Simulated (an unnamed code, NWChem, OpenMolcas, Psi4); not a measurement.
# What PBE and CCSD(T) cost for GaH2O2F

GaH2O2F has 6 atoms, and is taken here as neutral and with spin multiplicity 1. A run at the CCSD(T)/def2-TZVPP level (169 basis functions) needed 5.5 s in the unnamed code, on 8 threads of an AMD EPYC 9R45 (Zen 5).

Neighbour distances: Ga–F 1.75 Å, Ga–O 1.76 Å, O–H 0.96 Å. The geometry need not be a minimum. Single points, computed with the unnamed code. Hardware for each run: 8 threads of an AMD EPYC 9R45 (Zen 5).

| Method | Basis | Energy (hartree) | Correlation energy (hartree) | HOMO–LUMO gap (eV) | Wall time | Notes |
| --- | --- | --- | --- | --- | --- | --- |
| BLYP-D4 | def2-TZVPP (169 functions) | −2176.62183 | – | – | 0.25 s |  |
| PBE-D4 | def2-TZVPP (169 functions) | −2176.03103 | – | – | 0.25 s |  |
| B97M-V | def2-TZVPP (169 functions) | −2176.11475 | – | – | 0.75 s |  |
| r²SCAN-D4 | def2-TZVPP (169 functions) | −2176.45005 | – | – | 0.45 s |  |
| B3LYP-D4 | def2-TZVPP (169 functions) | −2176.62633 | – | – | 0.35 s |  |
| PBE0-D4 | def2-TZVPP (169 functions) | −2176.06405 | – | 8.05 | 0.35 s |  |
| ωB97M-V | def2-TZVPP (169 functions) | −2176.40151 | – | – | 0.80 s |  |
| PBE-QIDH | def2-TZVPP (169 functions) | −2175.69989 | – | – | 0.60 s | 12 frozen orbitals |
| MP2 | def2-QZVPP (320 functions) | −2175.12776 | −1.27071 | – | 1.6 s | 12 frozen orbitals |
| RPA@PBE | def2-TZVPP (169 functions) | −2175.15953 | −1.42757 | – | 0.60 s | 12 frozen orbitals |
| CCSD(T) | def2-TZVPP (169 functions) | −2174.79029 | −0.98646 | – | 5.5 s | 12 frozen orbitals |

No ratio to PBE-D4/def2-TZVPP is drawn for the higher levels, because of different settings or a very short run.

Another geometry was used too. Neighbour distances: Ga–F 1.74 Å, Ga–O 1.76 to 1.77 Å, O–H 0.96 Å. Single points, computed with Psi4 1.11. Settings: 6-31G* (78 functions).

| Method | Energy (hartree) | Correlation energy (hartree) | HOMO–LUMO gap (eV) | Dipole (D) | Hardware | Notes |
| --- | --- | --- | --- | --- | --- | --- |
| PBE | −2175.59675 | – | 5.02 | 1.91 | 1 thread, AMD EPYC 7R43 (Zen 3) | also forces |
| r²SCAN | −2176.01342 | – | 5.84 | 1.97 | 1 thread, AMD EPYC 7R43 (Zen 3) | also forces |
| HF | −2173.37614 | – | 15.46 | 2.06 | 1 thread, Intel Xeon Platinum 8375C (Ice Lake) |  |
| HSE06 | −2175.65442 | – | 6.95 | 1.97 | 1 thread, Intel Xeon Platinum 8375C (Ice Lake) |  |
| B2PLYP | −2175.58005 | – | – | – | 1 thread, Intel Xeon 6975P-C (Granite Rapids) | 12 frozen orbitals; density fitting for correlation |
| MP2 | −2174.15213 | −0.77599 | – | – | 1 thread, Intel Xeon Platinum 8375C (Ice Lake) | 12 frozen orbitals |
| MP3 | −2174.12037 | −0.74423 | – | – | 1 thread, Intel Xeon 6975P-C (Granite Rapids) | 12 frozen orbitals |
| CCSD | −2174.14231 | −0.76617 | – | – | 1 thread, Intel Xeon Platinum 8375C (Ice Lake) | 12 frozen orbitals |

MP2 gives 101 % of the correlation energy of CCSD.

The geometry is the same as just above. Single points, run with OpenMolcas 26.06. Settings: 6-31G* (78 functions). Each run used 1 thread of an Arm Neoverse V2.

| Method | Energy (hartree) | Correlation energy (hartree) | HOMO–LUMO gap (eV) | Dipole (D) | Notes |
| --- | --- | --- | --- | --- | --- |
| PBE | −2175.59675 | – | 5.02 | 1.91 | also forces |
| r²SCAN | −2176.01349 | – | 5.84 | 1.97 | also forces |
| HF | −2173.37614 | – | 15.46 | 2.06 | also forces |
| B3LYP | −2176.18675 | – | 7.08 | 1.96 | also forces |
| B2PLYP | −2175.57911 | – | – | – | 12 frozen orbitals |
| MP2 | −2174.15213 | −0.77599 | – | – | 12 frozen orbitals |
| CCSD(T) | −2174.15674 | −0.78060 | – | – | 12 frozen orbitals |

MP2 gives 99 % of the correlation energy of CCSD(T).

The geometry is the same as just above. Single points, computed with NWChem 7.3.0. Each run used 1 thread of an Intel Xeon 6975P-C (Granite Rapids).

| Method | Basis | Energy (hartree) | Correlation energy (hartree) | HOMO–LUMO gap (eV) | Dipole (D) | Notes |
| --- | --- | --- | --- | --- | --- | --- |
| PBE | 6-31G* (78 functions) | −2175.59675 | – | 5.02 | 1.91 | also forces |
| HF | 6-31G* (78 functions) | −2173.37614 | – | – | – | also forces |
| B3LYP | 6-31G* (84 functions) | −2176.19782 | – | 7.07 | 1.95 | Cartesian functions; also forces |
| MP2 | 6-31G* (78 functions) | −2174.15213 | −0.77599 | – | – | 12 frozen orbitals; also forces |
| CCSD(T) | 6-31G* (78 functions) | −2174.15674 | −0.78060 | – | – | 12 frozen orbitals |

No ratio to PBE is drawn for B3LYP, MP2 or CCSD(T), since the runs differ in settings. MP2 gives 99 % of the correlation energy of CCSD(T).

The CCSD(T)/def2-TZVPP run was launched with `dft run in.yaml --threads 8 --pin off --events-out ev --progress --plain --max-ram 19148MiB`.

Each time is the wall time of a single run on a shared host, where other jobs can slow it. The times of the unnamed code are those of a development build of December 2026. Unless noted, its times include a search for a lower state from other starts. The results hold for the settings shown, and need not be converged.
